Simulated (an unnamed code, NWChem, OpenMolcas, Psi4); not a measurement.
# CH5NSi: results and run times by method

CH5NSi (SMILES C[Si]N) has 8 atoms, and is taken here as neutral and with spin multiplicity 1. A run at the CCSD(T)/def2-SVPD level (104 basis functions) took 27 s in the unnamed code, on 1 thread of an Arm Neoverse V1.

Neighbour distances: Si–N 1.71 Å, Si–C 1.90 Å, N–H 1.01 Å, C–H 1.09 to 1.10 Å. Single points, computed with the unnamed code. Settings: def2-SVPD (104 functions). Hardware for each run: 1 thread of an Arm Neoverse V1.

| Method | Energy (hartree) | Correlation energy (hartree) | HOMO–LUMO gap (eV) | Wall time | Notes |
| --- | --- | --- | --- | --- | --- |
| BLYP | −385.15437 | – | 3.10 | 6.9 s |  |
| PBE | −384.92621 | – | 3.06 | 6.9 s |  |
| r²SCAN | −385.11232 | – | 3.36 | 11 s |  |
| HF | −384.00104 | – | 10.60 | 3.6 s |  |
| B3LYP | −385.22579 | – | 4.60 | 7.5 s |  |
| HSE06 | −384.95230 | – | 4.17 | 8.1 s |  |
| ωB97M-V | −385.13281 | – | 9.09 | 58 s |  |
| PBE-QIDH | −384.83609 | – | – | 11 s | 7 frozen orbitals |
| MP2 | −384.42702 | −0.42598 | – | 4.5 s | 7 frozen orbitals |
| RPA@PBE | −384.69331 | −0.71920 | – | 14 s | 7 frozen orbitals |
| CCSD(T) | −384.48257 | −0.48154 | – | 27 s | 7 frozen orbitals |

At the same numerical settings on the same kind of machine, ωB97M-V took about 8.4 times as long as PBE, PBE-QIDH about 1.6 times and MP2 about 0.65 times. A ratio under one can come from fewer iterations or a quieter host. No ratio to PBE is drawn for RPA@PBE or CCSD(T), because of different settings or searches for a lower state. MP2 gives 88 % of the correlation energy of CCSD(T).

The geometry is the same as above. Single points, run with OpenMolcas 26.06. Settings: def2-SVPD (104 functions). Each one ran with 1 thread of an AMD EPYC 7R43 (Zen 3).

| Method | Energy (hartree) | Correlation energy (hartree) | HOMO–LUMO gap (eV) | Dipole (D) | Notes |
| --- | --- | --- | --- | --- | --- |
| PBE | −384.92621 | – | 3.06 | 2.04 | also forces |
| r²SCAN | −385.11233 | – | 3.36 | 2.14 | also forces |
| HF | −384.00104 | – | 10.60 | 2.01 | also forces |
| PBE0 | −384.96417 | – | 4.95 | 2.03 | also forces |
| B2PLYP | −384.97410 | – | – | – | 7 frozen orbitals |
| MP2 | −384.42702 | −0.42598 | – | – | 7 frozen orbitals |
| CCSD(T) | −384.48257 | −0.48154 | – | – | 7 frozen orbitals; Cholesky decomposition |

With matching settings and hardware, PBE0 took about as long as PBE. No ratio to PBE is drawn for the other higher levels, because of different settings or possibly different loads on the hosts.

The geometry is the same as above. Single points, computed with Psi4 1.11.

| Method | Basis | Energy (hartree) | Correlation energy (hartree) | HOMO–LUMO gap (eV) | Dipole (D) | Hardware | Notes |
| --- | --- | --- | --- | --- | --- | --- | --- |
| r²SCAN-D4 | def2-SVP (71 functions) | −385.10323 | – | 3.43 | 2.35 | 1 thread, Intel Xeon at 2.5 GHz (Skylake/Cascade Lake) | density fitting |
| HSE06 | def2-SVPD (104 functions) | −384.98714 | – | 4.18 | 2.02 | 1 thread, AMD EPYC 7R43 (Zen 3) |  |
| CCSD | def2-SVPD (104 functions) | −384.46661 | −0.46557 | – | – | 1 thread, Intel Xeon Platinum 8488C (Sapphire Rapids) | 7 frozen orbitals |

No ratio to r²SCAN-D4/def2-SVP is drawn for HSE06/def2-SVPD or CCSD/def2-SVPD, since the runs differ in hardware and settings.

The geometry is the same as above. Single points, computed with NWChem 7.3.0. Settings: def2-SVPD (104 functions). Each run used 1 thread of an AMD EPYC 9R45 (Zen 5).

| Method | Energy (hartree) | Correlation energy (hartree) | HOMO–LUMO gap (eV) | Dipole (D) | Notes |
| --- | --- | --- | --- | --- | --- |
| PBE | −384.92621 | – | 3.06 | 2.04 | also forces |
| HF | −384.00104 | – | 10.60 | 2.01 | also forces |
| PBE0 | −384.96417 | – | 4.95 | 2.03 | also forces |
| MP2 | −384.42702 | −0.42598 | – | – | 7 frozen orbitals; also forces |
| CCSD(T) | −384.48257 | −0.48154 | – | – | 7 frozen orbitals |

MP2 gives 88 % of the correlation energy of CCSD(T).

The CCSD(T)/def2-SVPD (unnamed code) run was launched with `dft run molecule.yaml --threads 1 --pin off --max-ram 3480MiB --events-out events.jsonl --progress --plain --runs-dir runs`.

Times are wall-clock times, each measured once on a host shared with other jobs, which makes it rough. The times of the unnamed code are those of a development build of December 2026. Unless noted, its times include a search for a lower state from other starts. The results hold for the settings shown, and need not be converged.
